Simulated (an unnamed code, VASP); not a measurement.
Timings for Zn4O4: PBEsol, HSE06 and more

The system is an interface cell of composition Zn4O4. A run at the HSE06 level (8 atoms, 3×4×2 k mesh) finished in the unnamed code, on one NVIDIA H100 GPU and 2 threads of an AMD EPYC 7R13 (Zen 3).

Cell: 8 atoms, edges of 5.262, 3.230 and 5.569 Å, angles of 90°. Single points with forces, populations, fields on a grid and analysis of states, computed with the unnamed code. Settings: a 3×4×2 k mesh; no spin polarisation. Hardware for each run: one NVIDIA H100 GPU and 2 threads of an AMD EPYC 7R13 (Zen 3).

Method  Basis        Gap (eV)  Largest force (eV/Å)
r²SCAN  PAW, 500 eV  1.21      0.002
HSE06   PAW, 420 eV  2.52      0.014

The cell is the same as above. Single points with forces and stress, computed with VASP 6.6.1. Settings: no spin polarisation.

Method  Basis                k mesh  Gap (eV)  Largest force (eV/Å)  Wall time  Hardware
PBEsol  PAW (O, Zn), 520 eV  4×6×4   0.66      0.008                 1.9 min    1 MPI rank, Intel Xeon
r²SCAN  PAW (O, Zn), 580 eV  3×4×2   1.20      0.013                 3.8 min    1 MPI rank, AMD EPYC 7R13 (Zen 3)
HSE06   PAW (O, Zn), 520 eV  3×4×2   2.47      0.010                 73 min     1 MPI rank, Intel Xeon

No ratio to PBEsol is drawn for r²SCAN or HSE06, since the runs differ in hardware or settings. The times of r²SCAN and HSE06 include a first step with PBE, which took 58 s and 32 s. A busy host probably lengthened the run of r²SCAN.

The HSE06 (unnamed code) run was launched with:
    dft run in.yaml --threads 2 --pin off --max-ram 20900MiB --runs-dir r --events-out ev --progress --plain --backend cuda --devices 0, --max-vram 18GiB

Each time is the wall time of a single run on a shared host, where other jobs can slow it. Gaps lie between the cell's highest filled and lowest empty level on the k mesh. Results belong to these settings; their convergence is not shown here.
